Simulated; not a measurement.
# As2Se2S at 6 levels of theory: results, times and hardware

The system is a crystal of composition As2Se2S. A run at the HSE06 level (5 atoms, 4×4×4 k mesh) needed 60 s, on one NVIDIA H100 GPU and 2 threads of an AMD EPYC 7R13 (Zen 3). Every run below took under five minutes.

Cell: 5 atoms, space group R-3m, edges of 9.485 Å, angles of 22.6°, 22.11 Å³ per atom. Single points with forces and stress, run with an electronic-structure code. Settings: no spin polarisation.

| Method | Basis | k mesh | Gap (eV) | Pressure (GPa) | Largest force (eV/Å) | Wall time | Hardware | Notes |
| --- | --- | --- | --- | --- | --- | --- | --- | --- |
| PBE | PAW, 420 eV | 6×6×6 | 0.47 | 2.2 | 0.150 | 3.6 s | 4 threads, Arm Neoverse V1 | also fields on a grid |
| r²SCAN | PAW, 500 eV | 8×8×8 | 0.63 | 0.9 | 0.037 | 17 s | 2 threads, AMD EPYC 7R13 (Zen 3) | also bands on a path |
| HF | PAW, 420 eV | 4×4×4 | 5.41 | 4.7 | 1.185 | 51 s | 1 × NVIDIA H100 + 2 threads, AMD EPYC 7R13 (Zen 3) | also bands on a path |
| HSE06 | PAW, 420 eV | 4×4×4 | 0.87 | −0.5 | 0.400 | 60 s | 1 × NVIDIA H100 + 2 threads, AMD EPYC 7R13 (Zen 3) | also bands on a path |
| PBE0 | PAW, 420 eV | 4×4×4 | 1.43 | −0.6 | 0.424 | 68 s | 1 × NVIDIA H100 + 2 threads, AMD EPYC 7R13 (Zen 3) | also bands on a path |

No ratio to PBE is drawn for r²SCAN, HSE06 or PBE0, since the runs differ in hardware and settings.

Starting cell: 5 atoms, space group R-3m, edges of 9.234 Å, angles of 23.2°, 21.44 Å³ per atom. Relaxation of cell and atoms, computed with an electronic-structure code. Settings: plane waves to 500 eV with PAW; an 8×8×8 k mesh; no spin polarisation. r²SCAN+rVV10 took 2.5 min on 2 threads of an AMD EPYC 7R13 (Zen 3). Result: relaxed volume 22.11 Å³/atom, gap 0.61 eV.

The r²SCAN+rVV10 run was launched with `dft run input.yaml --threads 2 --pin off --max-ram 29491MiB --backend cpu --events-out ev --progress --plain --runs-dir out`.

Each time is the wall time of a single run on a host shared with other jobs, which makes it rough. Other jobs may have used the GPU too. The program was a development build of December 2026, and later builds may differ in speed. Gaps are read on the k mesh, which can miss the band edges. Results belong to these settings; their convergence is not shown here.
